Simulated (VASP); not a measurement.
# Timings for Mg3Sn3N: PBE and r²SCAN

The system is a crystal of composition Mg3Sn3N. A run at the r²SCAN level (7 atoms, 10×10×4 k mesh) took 20 min in VASP, with 1 MPI rank on an AMD EPYC (Zen 5).

Cell: 7 atoms, space group P4/mmm, edges of 3.206, 3.206 and 14.412 Å, angles of 90°, 21.17 Å³ per atom. Single points with forces and stress, computed with VASP 6.6.1. Settings: a 10×10×4 k mesh; no spin polarisation.
- PBE (plane waves to 520 eV with PAW (Mg, N, Sn_d)): 3.7 min with 1 MPI rank on an Intel Xeon Platinum 8259CL (Cascade Lake); no gap, pressure −0.1 GPa, largest force 0.007 eV/Å
- r²SCAN (plane waves to 660 eV with PAW (Mg, N, Sn_d); also fields on a grid): 20 min with 1 MPI rank on an AMD EPYC (Zen 5); no gap, pressure −1.6 GPa, largest force 0.176 eV/Å

No ratio is drawn from the two times, since the runs differ in hardware and settings. The time of r²SCAN includes a first step with PBE, which took 5.1 min.

Each step of the r²SCAN run was launched with `mpirun -np 1 vasp_std > vasp.out`.

Times are wall-clock times, each measured once on a host shared with other jobs, which makes it rough. The results hold for the settings shown, and need not be converged.
